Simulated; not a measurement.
# How long does CCSD(T) take for CHF2Ge?

CHF2Ge (SMILES [CH-]=[Ge]([F])[F]) has 5 atoms, and is taken here with a charge of −1 and with spin multiplicity 1. A run at the CCSD(T)/def2-SVPD level (112 basis functions) took 14 s, on 2 threads of an Intel Xeon Platinum 8259CL (Cascade Lake). Every run below took under a minute.

Neighbour distances: Ge–F 1.79 to 1.83 Å, Ge–C 1.78 Å, C–H 1.12 Å. Single points, computed with an electronic-structure code. Hardware for each run: 2 threads of an Intel Xeon Platinum 8259CL (Cascade Lake).

| Method | Basis | Energy (hartree) | Correlation energy (hartree) | Wall time | Notes |
| --- | --- | --- | --- | --- | --- |
| MP2 | def2-TZVPPD (188 functions) | −2313.71375 | −0.94855 | 5.4 s | 12 frozen orbitals |
| CCSD(T) | def2-SVPD (112 functions) | −2313.03607 | −0.82166 | 14 s | 12 frozen orbitals |

No cost ratio is given, since the runs differ in settings.

Another geometry was used too. Neighbour distances: Ge–F 1.91 to 2.07 Å, Ge–C 1.82 Å, C–H 1.12 Å. Single point, run with an electronic-structure code. Settings: def2-SVPD (112 functions); no search from other starts. r²SCAN-D4 took 1.7 s on 2 threads of an Intel Xeon Platinum 8259CL (Cascade Lake). Result: energy −2314.84960 hartree, HOMO–LUMO gap 2.14 eV.

The CCSD(T)/def2-SVPD run was launched with `dft run input.yaml --threads 2 --pin off --max-ram 4350MiB --events-out events.jsonl --progress --plain --runs-dir runs`.

Times are wall-clock times, each measured once on a shared host, where other jobs can slow it. The program was a development build of December 2026, and later builds may differ in speed. Unless noted, its times include a search for a lower state from other starts. Results belong to these settings; their convergence is not shown here.
